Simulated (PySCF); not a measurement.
# The cost of calculations on C5H7N3O2

C5H7N3O2 (SMILES CCn1ccnc1[N+](=O)[O-]) has 17 atoms, and is taken here as neutral and with spin multiplicity 1. An NMR calculation at the B3LYP/pcSseg-1 level (205 basis functions) needed 92 s in PySCF, on 1 thread of an Intel Xeon Platinum 8375C (Ice Lake). Every run below took under five minutes.

Neighbour distances: N–O 1.21 to 1.22 Å, C–N 1.32 to 1.44 Å, C–C 1.38 to 1.53 Å, C–H 1.07 to 1.09 Å. NMR calculations, run with PySCF 2.14.0 (with in-house routines). Settings: pcSseg-1 (205 functions); density fitting. Each one ran with 1 thread of an Intel Xeon Platinum 8375C (Ice Lake).

| Method | Mean C shielding (ppm) | Mean H shielding (ppm) | HOMO–LUMO gap (eV) | Wall time |
| --- | --- | --- | --- | --- |
| PBE | 87.6 | 27.64 | 3.29 | 2.4 min |
| B3LYP | 84.8 | 27.82 | 4.78 | 92 s |
| PBE0 | 90.7 | 27.68 | 5.19 | 69 s |

No ratio to PBE is drawn for B3LYP or PBE0, because of possibly different loads on the hosts. A busy host probably lengthened the runs of PBE, B3LYP and PBE0.

Each time is the wall time of a single run on a shared host, where other jobs can slow it. The results hold for the settings shown, and need not be converged.
